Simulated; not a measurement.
# Co12: results and run times by method

The system is an interface cell of composition Co12. A relaxation of the atoms and part of the cell at the r²SCAN+rVV10 level (12 atoms, 27×27×4 k mesh) needed 7.5 min, on 6 threads of an AMD EPYC 9R45 (Zen 5).

Starting cell: 12 atoms, edges of 2.468, 2.468 and 23.902 Å, angles of 90°, 90° and 120°. Relaxation of the atoms and part of the cell, run with an electronic-structure code. Further output: populations and fields on a grid. Settings: plane waves to 500 eV with PAW (an earlier set); a 27×27×4 k mesh; spin-polarised. r²SCAN+rVV10 took 7.5 min on 6 threads of an AMD EPYC 9R45 (Zen 5). Result: no gap, net moment 21.44 μB.

Another structure of this composition, at the start: 12 atoms, edges of 2.457, 2.457 and 23.787 Å, angles of 90°, 90° and 120°. Relaxation of the atoms and part of the cell, computed with an electronic-structure code. Further output: populations. Settings: plane waves to 420 eV with PAW (an earlier set); a 24×24×4 k mesh; spin-polarised. PBEsol took 11 min on one NVIDIA H100 GPU and 2 threads of an AMD EPYC 7R13 (Zen 3). Result: no gap, net moment 19.11 μB.

The r²SCAN+rVV10 run was launched with `dft run input.yaml --threads 6 --pin off --max-ram 18432MiB --backend cpu --events-out ev --progress --plain --runs-dir out`.

Each time is the wall time of a single run on a shared host, where other jobs can slow it. Other jobs may have used the GPU too. The times of the program are those of a development build of December 2026. With spin, its times can include a search for a lower state. Some runs may not have reached the lowest state. Results belong to these settings; their convergence is not shown here.
